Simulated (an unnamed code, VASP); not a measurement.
The cost of calculations on Cs3AsI6

The system is a periodic cell of composition Cs3AsI6. A relaxation of cell and atoms at the r²SCAN+rVV10 level (10 atoms, 4×4×2 k mesh) needed 5.2 min in the unnamed code, on 4 threads of an Arm Neoverse V2.

Starting cell: 10 atoms, space group P-1, edges of 6.507, 8.027 and 10.399 Å, angles of 90°, 107.1° and 90.5°, 51.90 Å³ per atom. Relaxation of cell and atoms, run with the unnamed code. Settings: plane waves to 500 eV with PAW; a 4×4×2 k mesh; no spin polarisation. r²SCAN+rVV10 took 5.2 min on 4 threads of an Arm Neoverse V2. Result: relaxed volume 52.16 Å³/atom, no gap.

The cell is the same as at the start above. Single point with forces and stress, run with VASP 6.6.1. Settings: plane waves to 500 eV with PAW (As, Cs_sv, I); a 4×4×2 k mesh; no spin polarisation; PBEsol. Result: no gap, pressure 0.0 GPa, largest force 0.009 eV/Å.

The r²SCAN+rVV10 run was launched with:
    dft run input.yaml --threads 4 --pin off --max-ram 4608MiB --backend cpu --events-out ev --progress --plain --runs-dir out

Times are wall-clock times, each measured once on a shared host, where other jobs can slow it. The times of the unnamed code are those of a development build of December 2026. Results belong to these settings; their convergence is not shown here.
